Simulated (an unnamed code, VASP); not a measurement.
# What HSE06 cost for Hf15S32

The system is a slab of composition Hf15S32. A run at the HSE06 level (47 atoms, 1×1×1 k mesh) finished in 22 min in VASP, on one NVIDIA H100 GPU and 4 MPI ranks on an AMD EPYC 7R13 (Zen 3).

Cell: 47 atoms, edges of 14.389, 14.389 and 18.000 Å, angles of 90°, 90° and 120°. Single point with forces and stress, computed with VASP 6.6.1. Settings: plane waves to 400 eV with PAW (Hf_pv, S); a 1×1×1 k mesh; no spin polarisation. HSE06 (PRECFOCK = Fast) took 22 min on one NVIDIA H100 GPU and 4 MPI ranks on an AMD EPYC 7R13 (Zen 3). Result: largest force 0.100 eV/Å.

The time of HSE06 includes a first step with PBE, which took 3.2 min.

Starting cell: 47 atoms, edges of 14.389, 14.389 and 18.000 Å, angles of 90°, 90° and 120°. Its atoms' positions may differ from those above. Relaxation of the atoms, run with the unnamed code. Further output: populations. Settings: plane waves to 420 eV with PAW; a 1×1×1 k mesh; no spin polarisation; PBEsol. Result: gap 0.07 eV.

Each step of the HSE06 run was launched with `mpirun -np 4 vasp_gam > vasp.out`.

Times are wall-clock times, each measured once on a shared host, where other jobs can slow it. Other jobs may have used the GPU too. The unnamed code was a development build of December 2026. Gaps lie between the cell's highest filled and lowest empty level on the k mesh. The results hold for the settings shown, and need not be converged.
